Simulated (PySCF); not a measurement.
# C4H12Al at 9 levels of theory: results, times and hardware

C4H12Al has 17 atoms, and is taken here as neutral and with spin multiplicity 2. A run at the CCSD(T)/def2-SVP level (134 basis functions) needed 9.3 min in PySCF, on 8 threads of an Arm Neoverse N1.

Neighbour distances: Al–C 1.94 to 1.96 Å, C–H 1.09 to 1.28 Å. No bond of normal length joins C3H9Al and CH3, which come within 1.43 Å. The geometry comes from a search for a transition state. Single points, run with PySCF 2.14.0. Settings: unrestricted; density fitting. Hardware for each run: 8 threads of an Arm Neoverse N1.

| Method | Basis | Energy (hartree) | Correlation energy (hartree) | Dipole (D) | Wall time | Notes |
| --- | --- | --- | --- | --- | --- | --- |
| PBE-D4 | def2-TZVPP (334 functions) | −401.70787 | – | 0.32 | 41 s |  |
| SVWN5 | def2-TZVPP (334 functions) | −399.47148 | – | 0.30 | 33 s |  |
| r²SCAN-D4 | def2-TZVPP (334 functions) | −401.94877 | – | 0.33 | 2.0 min |  |
| B3LYP-D4 | def2-TZVPP (334 functions) | −402.13161 | – | 0.29 | 49 s |  |
| PBE0-D4 | def2-TZVPP (334 functions) | −401.76126 | – | 0.30 | 12 min |  |
| ωB97M-V | def2-TZVPP (334 functions) | −401.93662 | – | 0.27 | 2.9 min |  |
| B2PLYP | def2-TZVPP (334 functions) | −401.79090 | – | – | 9.2 min | 9 frozen orbitals |
| MP2 | def2-TZVPP (334 functions) | −401.16721 | −0.80143 | – | 4.7 min | 9 frozen orbitals |
| CCSD(T) | def2-SVP (134 functions) | −400.85529 | −0.75033 | – | 9.3 min | 9 frozen orbitals |

With matching settings and hardware, ωB97M-V/def2-TZVPP took about 4.3 times as long as PBE-D4/def2-TZVPP, B2PLYP/def2-TZVPP about 13 times and MP2/def2-TZVPP about 6.8 times. No ratio to PBE-D4/def2-TZVPP is drawn for CCSD(T)/def2-SVP, since the runs differ in settings.

The CCSD(T)/def2-SVP run was launched with `python input.py`.

Each time is the wall time of a single run on a host shared with other jobs, which makes it rough. Results belong to these settings; their convergence is not shown here.
